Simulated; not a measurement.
# Timings for NaLiCl: HF and PBE0

NaLiCl has 3 atoms, and is taken here as neutral and with spin multiplicity 2. A run at the PBE0-D4/def2-SVPD level (57 basis functions) finished in 5.4 s, on 1 thread of an Arm Neoverse V2.

Neighbour distances: Li–Cl 1.88 Å. No bond of normal length joins Na and LiCl, which come within 3.49 Å. Single point with forces, run with an electronic-structure code. Settings: def2-SVPD (57 functions); unrestricted. PBE0-D4 took 5.4 s on 1 thread of an Arm Neoverse V2. Result: energy −629.60352 hartree, dipole 8.90 D.

Another geometry was used too. Neighbour distances: Li–Cl 2.81 Å. No bond of normal length joins Na and LiCl, which come within 3.38 Å. Single point with forces, run with an electronic-structure code. Settings: def2-TZVPD (98 functions); unrestricted. HF took 3.4 s on 1 thread of an Intel Xeon Platinum 8488C (Sapphire Rapids). Result: energy −628.86257 hartree, dipole 14.86 D.

The PBE0-D4/def2-SVPD run was launched with `dft run input.yaml --threads 1 --pin off --max-ram 2560MiB --backend cpu --events-out ev --progress --plain --runs-dir out`.

Times are wall-clock times, each measured once on a shared host, where other jobs can slow it. The program was a development build of December 2026, and later builds may differ in speed. Unless noted, its times include a search for a lower state from other starts. Results belong to these settings; their convergence is not shown here.
